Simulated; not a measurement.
SrPd5 at 3 levels of theory: results, times and hardware

The system is a crystal of composition SrPd5. A relaxation of cell and atoms at the r²SCAN level (6 atoms, 9×9×8 k mesh) finished in 3.9 min, on 1 thread of an Arm Neoverse V2. Every run below took under five minutes.

Starting cell: 6 atoms, space group P6/mmm, edges of 5.383, 5.383 and 4.392 Å, angles of 90°, 90° and 120°, 18.37 Å³ per atom. Relaxations of cell and atoms, run with an electronic-structure code. Settings: no spin polarisation.

Method  Basis        k mesh   Relaxed volume (Å³/atom)  Gap (eV)  Wall time  Hardware                                                Notes
PBE     PAW, 420 eV  6×6×4    19.10                     none      70 s       1 thread, Intel Xeon at 2.5 GHz (Skylake/Cascade Lake)
PBEsol  PAW, 420 eV  12×12×8  18.07                     none      2.9 min    1 thread, Arm Neoverse V1
r²SCAN  PAW, 500 eV  9×9×8    18.56                     none      3.9 min    1 thread, Arm Neoverse V2                               also fields on a grid

No ratio to PBE is drawn for r²SCAN, since the runs differ in hardware and settings.

The r²SCAN run was launched with:
    dft run input.yaml --threads 1 --pin off --max-ram 2560MiB --backend cpu --events-out ev --progress --plain --runs-dir out

Each time is the wall time of a single run on a shared host, where other jobs can slow it. The times of the program are those of a development build of December 2026. The results hold for the settings shown, and need not be converged.
